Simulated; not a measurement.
SiPNH: results and run times by method

SiPNH has 4 atoms, and is taken here as neutral and with spin multiplicity 2. A run at the CCSD(T)/cc-pVTZ level (112 basis functions) needed 30 s, on one NVIDIA H100 GPU and 2 threads of an AMD EPYC 7R13 (Zen 3).

Neighbour distances: Si–P 2.15 Å, Si–N 1.68 Å, Si–H 1.49 Å. Single points, run with an electronic-structure code. Settings: unrestricted.

Method   Basis                    Energy (hartree)  Correlation energy (hartree)  Wall time  Hardware                                            Notes
BLYP     cc-pVTZ (112 functions)  −686.08062        –                             18 s       1 × NVIDIA H100 + 2 threads, AMD EPYC 7R13 (Zen 3)
PBE      cc-pVTZ (112 functions)  −685.71602        –                             23 s       1 × NVIDIA H100 + 2 threads, AMD EPYC 7R13 (Zen 3)
r²SCAN   cc-pVTZ (112 functions)  −686.00652        –                             23 s       1 × NVIDIA H100 + 2 threads, AMD EPYC 7R13 (Zen 3)
HF       cc-pVTZ (112 functions)  −684.64786        –                             25 s       1 thread, AMD EPYC 7R13 (Zen 3)
B3LYP    cc-pVTZ (112 functions)  −686.12029        –                             22 s       1 × NVIDIA H100 + 2 threads, AMD EPYC 7R13 (Zen 3)
PBE0     cc-pVTZ (112 functions)  −685.76595        –                             18 s       1 × NVIDIA H100 + 2 threads, AMD EPYC 7R13 (Zen 3)
ωB97M-V  cc-pVTZ (112 functions)  −686.01524        –                             19 s       1 × NVIDIA H100 + 2 threads, AMD EPYC 7R13 (Zen 3)
B2PLYP   cc-pVTZ (112 functions)  −685.79290        –                             25 s       1 × NVIDIA H100 + 2 threads, AMD EPYC 7R13 (Zen 3)  11 frozen orbitals
RPA@PBE  cc-pVTZ (112 functions)  −685.28094        −0.70751                      32 s       1 × NVIDIA H100 + 2 threads, AMD EPYC 7R13 (Zen 3)  11 frozen orbitals
CCSD(T)  cc-pVTZ (112 functions)  −685.06834        −0.43132                      30 s       1 × NVIDIA H100 + 2 threads, AMD EPYC 7R13 (Zen 3)  11 frozen orbitals
CCSDT    STO-3G (24 functions)    −676.85151        −0.12719                      9.0 s      1 thread, Intel Xeon at 2.5 GHz                     11 frozen orbitals; no search from other starts

No ratio to PBE/cc-pVTZ is drawn for the higher levels, because of different hardware or settings or searches for a lower state. Some correlated runs don't start from the lowest Hartree–Fock determinant. ⟨S²⟩ of the unrestricted determinant reaches 2.28, against 0.75 for a pure spin state. The T1 diagnostic reaches 0.076, so coupled cluster is less dependable here than usual. A busy host probably lengthened several of these runs.

The CCSD(T)/cc-pVTZ run was launched with:
    dft run in.yaml --threads 2 --pin off --events-out ev --progress --plain --max-ram 24576MiB --backend cuda --devices 0, --max-vram 18GiB

Each time is the wall time of a single run on a host shared with other jobs, which makes it rough. Other jobs may have used the GPU too. The times of the program are those of a development build of December 2026. Unless noted, its times include a search for a lower state from other starts. The results hold for the settings shown, and need not be converged.
